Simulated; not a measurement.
# The cost of calculations on CAlOZn

CAlOZn has 4 atoms, and is taken here as neutral and with spin multiplicity 2. A run at the r²SCAN-D4/def2-SVP level (77 basis functions) took 9.0 s, on 1 thread of an Arm Neoverse V1.

Neighbour distances: Zn–Al 2.79 Å, Zn–C 1.95 Å, Al–O 1.58 Å, Al–C 1.97 Å. Single points, computed with an electronic-structure code. Settings: unrestricted. Each run used 1 thread of an Arm Neoverse V1.

| Method | Basis | Energy (hartree) | Wall time | Notes |
| --- | --- | --- | --- | --- |
| r²SCAN-D4 | def2-SVP (77 functions) | −2134.46251 | 9.0 s | no search from other starts |
| HF | STO-3G (37 functions) | −2107.60287 | 19 s |  |

No cost ratio is given, since the runs differ in settings. ⟨S²⟩ of the unrestricted determinant reaches 3.18, against 0.75 for a pure spin state.

The r²SCAN-D4/def2-SVP run was launched with `dft run input.yaml --threads 1 --pin off --max-ram 2610MiB --events-out events.jsonl --progress --plain --runs-dir runs`.

Each time is the wall time of a single run on a host shared with other jobs, which makes it rough. The program was a development build of December 2026, and later builds may differ in speed. Unless noted, its times include a search for a lower state from other starts. The results hold for the settings shown, and need not be converged.
